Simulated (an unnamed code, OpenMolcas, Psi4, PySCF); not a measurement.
# How long does CCSD take for BCl3?

BCl3 has 4 atoms, and is taken here with a charge of +1 and with spin multiplicity 2. A run at the CCSD/6-311+G** level (112 basis functions) took 76 s in Psi4, on 1 thread of an Intel Xeon 6975P-C (Granite Rapids).

Neighbour distances: B–Cl 1.74 Å. Single points, computed with the unnamed code. Settings: STO-3G (32 functions); unrestricted.

| Method | Energy (hartree) | Correlation energy (hartree) | Notes |
| --- | --- | --- | --- |
| PBE | −1389.20726 | – |  |
| SVWN5 | −1385.00952 | – |  |
| r²SCAN | −1389.81045 | – |  |
| HF | −1387.82219 | – |  |
| B3LYP | −1389.81528 | – |  |
| PBE0 | −1389.39952 | – |  |
| ωB97M-V | −1389.96685 | – |  |
| B2PLYP | −1389.29927 | – | 16 frozen orbitals |
| MP2 | −1387.89405 | −0.07186 | 16 frozen orbitals |
| RPA@PBE | −1388.00674 | −0.22451 | 16 frozen orbitals |
| CCSD(T) | −1387.92050 | −0.09831 | 16 frozen orbitals |
| full CI | −1387.92282 | – | 16 frozen orbitals |

No ratio to PBE is drawn for the higher levels, because of different hardware or settings or searches for a lower state. MP2 gives 73 % of the correlation energy of CCSD(T). The T1 diagnostic reaches 0.088, so coupled cluster is less dependable here than usual.

The geometry is the same as above. Single points, computed with Psi4 1.11. Settings: 6-311+G** (112 functions); unrestricted.

| Method | Energy (hartree) | Correlation energy (hartree) | Wall time | Hardware | Notes |
| --- | --- | --- | --- | --- | --- |
| PBE | −1404.61204 | – | 32 s | 1 thread, Intel Xeon Platinum 8259CL (Cascade Lake) | also forces |
| r²SCAN | −1405.09477 | – | 63 s | 1 thread, Intel Xeon Platinum 8259CL (Cascade Lake) | also forces |
| HF | −1402.90585 | – | 7.5 s | 1 thread, Intel Xeon 6975P-C (Granite Rapids) | also forces |
| TPSSh | −1405.24910 | – | 73 s | 1 thread, Intel Xeon Platinum 8259CL (Cascade Lake) | also forces |
| DSD-PBEP86 | −1404.10813 | – | 28 s | 1 thread, Intel Xeon Platinum 8259CL (Cascade Lake) | 16 frozen orbitals; density fitting for correlation |
| MP2 | −1403.41942 | −0.51358 | 9.3 s | 1 thread, Intel Xeon 6975P-C (Granite Rapids) | 16 frozen orbitals |
| MP3 | −1403.45097 | −0.54512 | 35 s | 1 thread, Intel Xeon Platinum 8259CL (Cascade Lake) | 16 frozen orbitals |
| CCSD | −1403.45230 | −0.54645 | 76 s | 1 thread, Intel Xeon 6975P-C (Granite Rapids) | 16 frozen orbitals |

On like hardware and at like settings, r²SCAN took about 2.0 times as long as PBE, and TPSSh about 2.3 times. No ratio to PBE is drawn for the other higher levels, since the runs differ in hardware or settings. MP2 gives 94 % of the correlation energy of CCSD.

The geometry is the same as above. Single points, run with PySCF 2.14.0. Settings: 6-311+G** (112 functions); unrestricted. Each one ran with 1 thread of an Arm Neoverse V2.

| Method | Energy (hartree) | Notes |
| --- | --- | --- |
| PBE | −1404.61204 |  |
| r²SCAN | −1405.09496 |  |
| B3LYP | −1405.24256 |  |
| B2PLYP | −1404.73093 | 16 frozen orbitals |

The geometry is the same as above. Single points, computed with OpenMolcas 26.06. Settings: 6-311+G** (112 functions); unrestricted. Each one ran with 1 thread of an Arm Neoverse V2.

| Method | Energy (hartree) |
| --- | --- |
| PBE | −1404.61204 |
| r²SCAN | −1405.09499 |
| HF | −1402.90585 |
| PBE0 | −1404.70651 |

The CCSD/6-311+G** run was launched with `psi4 input.inp input.out -n 1`.

Each time is the wall time of a single run on a host shared with other jobs, which makes it rough. The unnamed code was a development build of December 2026. Results belong to these settings; their convergence is not shown here.
